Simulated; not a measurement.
How long does r²SCAN take for C3H3Si?

C3H3Si (SMILES [CH]=C=C=[SiH2]) has 7 atoms, and is taken here as neutral and with spin multiplicity 2. A run at the r²SCAN-D4/def2-SVP level (75 basis functions) finished in 3.3 s, on 2 threads of an Intel Xeon at 2.5 GHz (Skylake/Cascade Lake). Every run below took under ten seconds.

Neighbour distances: Si–C 1.73 Å, C–C 1.23 to 1.31 Å, Si–H 1.46 Å, C–H 1.05 Å. Single points, run with an electronic-structure code. Settings: unrestricted. Each run used 2 threads of an Intel Xeon at 2.5 GHz (Skylake/Cascade Lake).

Method     Basis                    Energy (hartree)  Wall time  Notes
r²SCAN-D4  def2-SVP (75 functions)  −405.16314        3.3 s      no search from other starts
HF         STO-3G (27 functions)    −399.37139        0.57 s

No ratio is drawn from the two times, since the runs differ in settings. ⟨S²⟩ of the unrestricted determinant reaches 1.96, against 0.75 for a pure spin state.

The r²SCAN-D4/def2-SVP run was launched with:
    dft run input.yaml --threads 2 --pin off --max-ram 4350MiB --events-out events.jsonl --progress --plain --runs-dir runs

Each time is the wall time of a single run on a shared host, where other jobs can slow it. The times of the program are those of a development build of December 2026. Unless noted, its times include a search for a lower state from other starts. Results belong to these settings; their convergence is not shown here.
